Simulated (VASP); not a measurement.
# HfC5 at 2 levels of theory: results, times and hardware

The system is a crystal of composition HfC5. A run at the r²SCAN level (6 atoms, 10×10×6 k mesh) needed 13 min in VASP, with 1 MPI rank on a virtual AMD Turin.

Cell: 6 atoms, space group P4/mmm, edges of 3.353, 3.353 and 7.281 Å, angles of 90°, 13.65 Å³ per atom. Single points with forces and stress, computed with VASP 6.6.1. Settings: a 10×10×6 k mesh; no spin polarisation.

| Method | Basis | Gap (eV) | Pressure (GPa) | Largest force (eV/Å) | Wall time | Hardware | Notes |
| --- | --- | --- | --- | --- | --- | --- | --- |
| PBE | PAW (C, Hf_pv), 520 eV | none | −0.1 | 0.054 | 3.3 min | 1 MPI rank, Intel Xeon Platinum 8488C (Sapphire Rapids) | also fields on a grid |
| r²SCAN | PAW (C, Hf_pv), 660 eV | none | −3.0 | 0.136 | 13 min | 1 MPI rank, virtual AMD Turin |  |

No cost ratio is given, since the runs differ in hardware and settings. The time of r²SCAN includes a first step with PBE, which took 3.5 min. A busy host probably lengthened the runs of PBE and r²SCAN.

Each step of the r²SCAN run was launched with `mpirun -np 1 vasp_std > vasp.out`.

Times are wall-clock times, each measured once on a host shared with other jobs, which makes it rough. Results belong to these settings; their convergence is not shown here.
